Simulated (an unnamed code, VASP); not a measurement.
The cost of calculations on W2Se4

The system is a slab of composition W2Se4. A run at the HSE06 level (6 atoms, 6×6×1 k mesh) needed 3.0 min in the unnamed code, on 4 threads of an Intel Xeon 6975P-C (Granite Rapids).

Cell: 6 atoms, edges of 3.298, 3.298 and 44.816 Å, angles of 90°, 90° and 120°. Single points with forces, stress and bands on a path, run with the unnamed code. Settings: no spin polarisation.

Method  Basis        k mesh   Gap (eV)  Largest force (eV/Å)  Wall time  Hardware                                            Notes
PBE     PAW, 420 eV  12×12×1  1.56      0.377                 13 s       4 threads, Intel Xeon 6975P-C (Granite Rapids)      also fields on a grid
r²SCAN  PAW, 500 eV  12×12×1  1.69      0.033                 21 s       4 threads, Intel Xeon 6975P-C (Granite Rapids)      also fields on a grid
HF      PAW, 420 eV  6×6×1    6.01      0.425                 3.7 min    4 threads, Intel Xeon 6975P-C (Granite Rapids)
HSE06   PAW, 420 eV  6×6×1    2.04      0.231                 3.0 min    4 threads, Intel Xeon 6975P-C (Granite Rapids)
PBE0    PAW, 420 eV  6×6×1    2.69      0.217                 3.0 min    4 threads, Intel Xeon 6975P-C (Granite Rapids)
PBE0    PAW, 420 eV  6×6×1    2.69      0.217                 80 s       1 × NVIDIA H100 + 2 threads, AMD EPYC 7R13 (Zen 3)

At the same numerical settings on the same kind of machine, PBE0 (CPU) took about 0.79 times as long as HF. A ratio under one can come from fewer iterations or a quieter host. No ratio to HF is drawn for PBE0 (GPU), since the runs differ in hardware.

Another structure of this composition, at the start: 6 atoms, edges of 3.285, 3.285 and 44.816 Å, angles of 90°, 90° and 120°. Relaxations of the atoms and part of the cell, run with the unnamed code. Settings: a 12×12×1 k mesh; no spin polarisation. Each run used one NVIDIA H100 GPU and 2 threads of an AMD EPYC 7R13 (Zen 3).

Method        Basis        Gap (eV)  Wall time
PBE-D4        PAW, 420 eV  1.32      72 s
r²SCAN+rVV10  PAW, 500 eV  1.54      91 s

No cost ratio is given, since the runs differ in settings.

Cell: 6 atoms, edges of 3.298, 3.298 and 44.816 Å, angles of 90°, 90° and 120°. Single points with forces and stress, run with VASP 6.6.1. Settings: no spin polarisation. Each run used 1 MPI rank on an AMD EPYC (Zen 5).

Method  Basis                   k mesh   Gap (eV)  Largest force (eV/Å)
PBE     PAW (Se, W_sv), 400 eV  12×12×1  1.56      0.426
r²SCAN  PAW (Se, W_sv), 440 eV  12×12×1  1.69      0.078
PBE0    PAW (Se, W_sv), 400 eV  6×6×1    2.71      0.249

The HSE06 run was launched with:
    dft run input.yaml --threads 4 --pin off --max-ram 5529MiB --backend cpu --events-out ev --progress --plain --runs-dir out

Each time is the wall time of a single run on a shared host, where other jobs can slow it. Other jobs may have used the GPU too. The unnamed code was a development build of December 2026, and later builds may differ in speed. Gaps lie between the cell's highest filled and lowest empty level on the k mesh. Results belong to these settings; their convergence is not shown here.
